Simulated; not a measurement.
# Timings for C2H6F2Ge: LDA, CCSD(T) and more

C2H6F2Ge (SMILES [CH3][Ge]([CH3])([F])[F]) has 11 atoms, and is taken here as neutral and with spin multiplicity 1. A run at the CCSD(T)/def2-TZVPP level (256 basis functions) took 2.7 min, on 4 threads of an Intel Xeon Platinum 8488C (Sapphire Rapids).

Neighbour distances: Ge–F 1.74 Å, Ge–C 1.93 Å, C–H 1.09 Å. Single points, run with an electronic-structure code. Hardware for each run: 4 threads of an Intel Xeon Platinum 8488C (Sapphire Rapids).

| Method | Basis | Energy (hartree) | Correlation energy (hartree) | HOMO–LUMO gap (eV) | Dipole (D) | Wall time | Notes |
| --- | --- | --- | --- | --- | --- | --- | --- |
| LDA | def2-TZVPP (256 functions) | −2351.54922 | – | 7.30 | – | 1.0 s |  |
| revPBE-D4 | def2-TZVPP (256 functions) | −2356.50660 | – | 7.33 | – | 1.4 s |  |
| B97M-V | def2-TZVPP (256 functions) | −2356.28750 | – | 7.92 | – | 5.5 s |  |
| r²SCAN-D4 | def2-TZVPP (256 functions) | −2356.60779 | – | 8.28 | 3.37 | 3.5 s | also forces |
| HSE06-D4 | def2-TZVPP (256 functions) | −2356.18502 | – | 8.83 | – | 2.5 s |  |
| PBE0-D4 | def2-TZVPP (256 functions) | −2356.19803 | – | 9.60 | – | 2.2 s |  |
| r²SCANh-D4 | def2-TZVPP (256 functions) | −2356.58629 | – | 9.11 | – | 3.4 s |  |
| PBE-QIDH | def2-TZVPP (256 functions) | −2355.83761 | – | – | – | 4.0 s | 13 frozen orbitals |
| MP2 | def2-QZVPP (497 functions) | −2355.20806 | −1.44413 | – | – | 19 s | 13 frozen orbitals |
| RPA@PBE | def2-TZVPP (256 functions) | −2355.36418 | −1.73067 | – | – | 3.9 s | 13 frozen orbitals |
| CCSD(T) | def2-TZVPP (256 functions) | −2354.87966 | −1.17128 | – | – | 2.7 min | 13 frozen orbitals |

At the same numerical settings on the same kind of machine, PBE-QIDH/def2-TZVPP took about 4.0 times as long as LDA/def2-TZVPP, RPA@PBE/def2-TZVPP about 3.9 times and CCSD(T)/def2-TZVPP about 160 times. No ratio to LDA/def2-TZVPP is drawn for r²SCAN-D4/def2-TZVPP or MP2/def2-QZVPP, since the runs differ in settings.

The CCSD(T)/def2-TZVPP run was launched with `dft run in.yaml --threads 4 --pin off --events-out ev --progress --plain --max-ram 10444MiB`.

Each time is the wall time of a single run on a shared host, where other jobs can slow it. The program was a development build of December 2026, and later builds may differ in speed. Unless noted, its times include a search for a lower state from other starts. The results hold for the settings shown, and need not be converged.
